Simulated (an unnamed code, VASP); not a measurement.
# The cost of calculations on BSi16O32

The system is a supercell of composition BSi16O32 with a charge of +1 per cell. A run at the HSE06 level (49 atoms, 1×1×1 k mesh) took 21 s in the unnamed code, on 8 threads of an Arm Neoverse V2, building on an earlier run.

Cell: 49 atoms, edges of 10.098 Å, angles of 119.6°, 119.6° and 90.7°, 14.95 Å³ per atom. Single points with forces, computed with the unnamed code. Settings: a 1×1×1 k mesh; no spin polarisation. Each run used 8 threads of an Arm Neoverse V2.
- PBE (plane waves to 420 eV with PAW (an earlier set); started from an earlier run): 1.8 s; gap 3.02 eV, largest force 0.020 eV/Å
- r²SCAN (plane waves to 500 eV with PAW (an earlier set)): 5.2 s; gap 3.49 eV, largest force 0.369 eV/Å
- HSE06 (plane waves to 420 eV with PAW (an earlier set); started from an earlier run; also populations and analysis of states): 21 s; gap 4.41 eV, largest force 0.438 eV/Å

No ratio to PBE is drawn for r²SCAN or HSE06, since the runs differ in settings. From PBE to HSE06 the gap goes from 3.02 to 4.41 eV.

The cell is the same as above. Single points with forces and stress, run with VASP 6.6.1. Settings: a 1×1×1 k mesh; no spin polarisation.
- PBE (plane waves to 520 eV with PAW (B, O, Si); also fields on a grid): largest force 0.104 eV/Å
- r²SCAN (plane waves to 580 eV with PAW (B, O, Si)): largest force 0.370 eV/Å
- HSE06 (plane waves to 520 eV with PAW (B, O, Si); PRECFOCK = Fast): largest force 0.455 eV/Å

The HSE06 (unnamed code) run was launched with `dft run input.yaml --threads 8 --pin off --max-ram 18841MiB --backend cpu --events-out ev --progress --plain --runs-dir out`.

Each time is the wall time of a single run on a host shared with other jobs, which makes it rough. The unnamed code was a development build of December 2026, and later builds may differ in speed. Gaps lie between the cell's highest filled and lowest empty level on the k mesh. The 1×1×1 mesh is coarse, and a denser one would cost more. The results hold for the settings shown, and need not be converged.
